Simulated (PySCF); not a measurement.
What PBE and CCSD(T) cost for CH3Cl4NbO

CH3Cl4NbO has 10 atoms, and is taken here as neutral and with spin multiplicity 1. A run at the CCSD(T)/def2-SVP level (146 basis functions) needed 5.9 min in PySCF, on 2 threads of an Intel Xeon Platinum 8259CL (Cascade Lake). Every run below took under ten minutes.

Neighbour distances: Nb–Cl 2.28 to 2.33 Å, Nb–O 1.83 Å, C–O 1.39 Å, C–H 1.09 Å. Single points, computed with PySCF 2.14.0. Settings: density fitting; core potential. Hardware for each run: 2 threads of an Intel Xeon Platinum 8259CL (Cascade Lake).

Method     Basis                       Energy (hartree)  Correlation energy (hartree)  HOMO–LUMO gap (eV)  Dipole (D)  Wall time  Notes
PBE-D4     def2-TZVPP (328 functions)  −2012.47429       –                             3.52                4.49        73 s
SVWN5      def2-TZVPP (328 functions)  −2006.40613       –                             3.49                4.57        55 s
r²SCAN-D4  def2-TZVPP (328 functions)  −2013.17927       –                             3.87                4.57        1.8 min
B3LYP-D4   def2-TZVPP (328 functions)  −2013.40810       –                             5.07                4.48        47 s
PBE0-D4    def2-TZVPP (328 functions)  −2012.57211       –                             5.52                4.51        43 s
ωB97M-V    def2-TZVPP (328 functions)  −2013.07763       –                             9.70                4.50        3.5 min
PBE-QIDH   def2-TZVPP (328 functions)  −2012.15401       –                             –                   –           45 s       22 frozen orbitals
MP2        def2-TZVPP (328 functions)  −2010.85443       −1.65445                      –                   –           17 s       22 frozen orbitals
CCSD(T)    def2-SVP (146 functions)    −2009.69852       −1.28500                      –                   –           5.9 min    22 frozen orbitals

At the same numerical settings on the same kind of machine, ωB97M-V/def2-TZVPP took about 2.9 times as long as PBE-D4/def2-TZVPP, PBE-QIDH/def2-TZVPP about 0.61 times and MP2/def2-TZVPP about 0.23 times. A ratio under one can come from fewer iterations or a quieter host. No ratio to PBE-D4/def2-TZVPP is drawn for CCSD(T)/def2-SVP, since the runs differ in settings.

The CCSD(T)/def2-SVP run was launched with:
    python input.py

Times are wall-clock times, each measured once on a host shared with other jobs, which makes it rough. Results belong to these settings; their convergence is not shown here.
